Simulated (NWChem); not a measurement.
# What TPSS and B3LYP cost for CH3BF2O

CH3BF2O (SMILES OCB(F)F) has 8 atoms, and is taken here as neutral and with spin multiplicity 1. A run at the B3LYP/6-31G* level (81 basis functions) finished in 30 s in NWChem, on 1 thread of an Intel Xeon Platinum 8559C (Emerald Rapids). Every run below took under a minute.

Neighbour distances include: C–O 1.42 Å, B–F 1.31 to 1.32 Å, B–C 1.59 Å, O–H 0.96 Å. Single points with forces, run with NWChem 7.3.0. Hardware for each run: 1 thread of an Intel Xeon Platinum 8559C (Emerald Rapids).

| Method | Basis | Energy (hartree) | HOMO–LUMO gap (eV) | Dipole (D) | Wall time | Notes |
| --- | --- | --- | --- | --- | --- | --- |
| TPSS | def2-SVP (85 functions) | −339.55088 | – | 2.56 | 39 s |  |
| HF | 3-21G (51 functions) | −336.32553 | – | 3.36 | 2.3 s |  |
| B3LYP | 6-31G* (81 functions) | −339.77160 | 8.03 | 2.58 | 30 s | Cartesian functions |

No ratio to TPSS/def2-SVP is drawn for B3LYP/6-31G*, since the runs differ in settings.

The B3LYP/6-31G* run was launched with `nwchem mymol.nw > mymol.out`.

Each time is the wall time of a single run on a shared host, where other jobs can slow it. Results belong to these settings; their convergence is not shown here.
